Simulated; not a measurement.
# CH5BOSi: results and run times by method

CH5BOSi has 9 atoms, and is taken here with a charge of +1 and with spin multiplicity 2. A run at the B2PLYP/6-31++G** level (106 basis functions) took 7.0 s, on 2 threads of an Arm Neoverse V2. Every run below took under ten seconds.

Neighbour distances include: Si–O 1.64 Å, Si–C 2.06 Å, B–Si 1.88 Å, B–C 1.48 Å. Single point, run with an electronic-structure code. Settings: 6-31++G** (106 functions); unrestricted. CAM-B3LYP-D3(BJ)-ATM took 4.5 s on 2 threads of an Arm Neoverse V2. Result: energy −430.24747 hartree.

Another geometry was used too. Neighbour distances: Si–O 2.05 Å, B–Si 2.35 Å, B–C 1.85 Å, O–H 1.20 Å. No bond of normal length joins its 5 pieces, which come within 1.36 Å. The geometry need not be a minimum. Single point, run with an electronic-structure code. Settings: 6-31++G** (106 functions); unrestricted. B2PLYP (8 frozen orbitals) took 7.0 s on 2 threads of an Arm Neoverse V2. Result: energy −429.78435 hartree.

The B2PLYP run was launched with `dft run in.yaml --threads 2 --pin off --events-out ev --progress --plain --max-ram 4352MiB`.

Times are wall-clock times, each measured once on a shared host, where other jobs can slow it. The program was a development build of December 2026, and later builds may differ in speed. Unless noted, its times include a search for a lower state from other starts. The results hold for the settings shown, and need not be converged.
